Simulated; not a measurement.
# The cost of calculations on C6H12BNSi2

C6H12BNSi2 (SMILES BN([SiH2][SiH3])c1ccccc1) has 22 atoms, and is taken here as neutral and with spin multiplicity 1. A run at the CCSD(T)/def2-TZVPP level (500 basis functions) took 75 s, on one NVIDIA H100 GPU and 4 threads of an AMD EPYC 7R13 (Zen 3). Every run below took under five minutes.

Neighbour distances include: Si–Si 2.34 Å, Si–N 1.77 Å, C–N 1.42 Å, B–N 1.40 Å. Single points, computed with an electronic-structure code. Each run used one NVIDIA H100 GPU and 4 threads of an AMD EPYC 7R13 (Zen 3).

| Method | Basis | Energy (hartree) | Correlation energy (hartree) | HOMO–LUMO gap (eV) | Dipole (D) | Wall time | Notes |
| --- | --- | --- | --- | --- | --- | --- | --- |
| LDA | def2-TZVPP (500 functions) | −889.37661 | – | 4.32 | – | 7.5 s |  |
| revPBE-D4 | def2-TZVPP (500 functions) | −894.46974 | – | 4.40 | – | 6.5 s |  |
| B97M-V | def2-TZVPP (500 functions) | −894.48823 | – | 4.76 | – | 6.5 s |  |
| r²SCAN-D4 | def2-TZVPP (500 functions) | −894.38103 | – | 4.78 | 1.36 | 6.5 s | also forces |
| HSE06-D4 | def2-TZVPP (500 functions) | −893.97262 | – | 5.47 | – | 10 s |  |
| PBE0-D4 | def2-TZVPP (500 functions) | −894.00589 | – | 6.23 | – | 7.0 s |  |
| ωB97X-V | def2-TZVPP (500 functions) | −894.43777 | – | 10.39 | – | 12 s |  |
| B2PLYP | def2-TZVPP (500 functions) | −894.09106 | – | – | – | 11 s | 18 frozen orbitals |
| MP2 | def2-QZVPP (956 functions) | −893.00564 | −1.60386 | – | – | 21 s | 18 frozen orbitals |
| RPA@PBE | def2-TZVPP (500 functions) | −893.77713 | −2.51380 | – | – | 6.5 s | 18 frozen orbitals |
| CCSD(T) | def2-TZVPP (500 functions) | −893.02513 | −1.65472 | – | – | 75 s | 18 frozen orbitals |

No ratio to LDA/def2-TZVPP is drawn for the higher levels, because of different settings or a GPU on a shared host.

The CCSD(T)/def2-TZVPP run was launched with `dft run in.yaml --threads 4 --pin off --events-out ev --progress --plain --max-ram 66560MiB --backend cuda --devices 0, --max-vram 37GiB`.

Times are wall-clock times, each measured once on a host shared with other jobs, which makes it rough. Other jobs may have used the GPU too. The program was a development build of December 2026, and later builds may differ in speed. Unless noted, its times include a search for a lower state from other starts. The results hold for the settings shown, and need not be converged.
